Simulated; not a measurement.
# Timings for In16SiBi15: PBE and r²SCAN

The system is a supercell of composition In16SiBi15 with a charge of −1 per cell. A run at the r²SCAN level (32 atoms, 2×2×2 k mesh) took 1.9 min, on 4 threads of an Arm Neoverse V1. Every run below took under ten minutes.

Starting cell: 32 atoms, edges of 9.822, 9.822 and 10.445 Å, angles of 90°, 31.49 Å³ per atom. Relaxation of the atoms, computed with an electronic-structure code. Further output: populations, fields on a grid and field gradients. Settings: plane waves to 420 eV with PAW; a 2×2×2 k mesh; no spin polarisation. PBE took 5.4 min on 4 threads of an Arm Neoverse V1. Result: no gap.

Cell: 32 atoms, edges of 9.822, 9.822 and 10.445 Å, angles of 90°, 31.49 Å³ per atom. Its atoms' positions may differ from those above. Single point with forces, stress, populations, fields on a grid and field gradients, run with an electronic-structure code. Settings: plane waves to 500 eV with PAW; a 2×2×2 k mesh; no spin polarisation. r²SCAN took 1.9 min on 4 threads of an Arm Neoverse V1. Result: no gap, largest force 0.480 eV/Å.

The r²SCAN run was launched with `dft run input.yaml --threads 4 --pin off --max-ram 8192MiB --backend cpu --events-out ev --progress --plain --runs-dir out`.

Times are wall-clock times, each measured once on a shared host, where other jobs can slow it. The times of the program are those of a development build of December 2026. Results belong to these settings; their convergence is not shown here.
